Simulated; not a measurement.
# C3HS: results and run times by method

C3HS (SMILES [C]#CC=S) has 5 atoms, and is taken here as neutral and with spin multiplicity 2. A run at the B3LYP-D4/def2-TZVPP level (149 basis functions) finished in 7.0 s, on 2 threads of an Arm Neoverse V1. Every run below took under a minute.

Neighbour distances: C–S 1.65 Å, C–C 1.28 to 1.36 Å, C–H 1.09 Å. Single points, computed with an electronic-structure code. Settings: def2-TZVPP (149 functions); unrestricted. Each run used 2 threads of an Arm Neoverse V1.

| Method | Energy (hartree) | Wall time |
| --- | --- | --- |
| PBE-D4 | −512.65464 | 5.5 s |
| r²SCAN-D4 | −512.86681 | 14 s |
| B3LYP-D4 | −512.98683 | 7.0 s |
| PBE0-D4 | −512.67520 | 7.5 s |
| ωB97M-V | −512.88796 | 41 s |

No ratio to PBE-D4 is drawn for the higher levels, because of searches for a lower state.

The B3LYP-D4 run was launched with `dft run in.yaml --threads 2 --pin off --events-out ev --progress --plain --max-ram 4352MiB`.

Each time is the wall time of a single run on a shared host, where other jobs can slow it. The program was a development build of December 2026, and later builds may differ in speed. Unless noted, its times include a search for a lower state from other starts. Results belong to these settings; their convergence is not shown here.
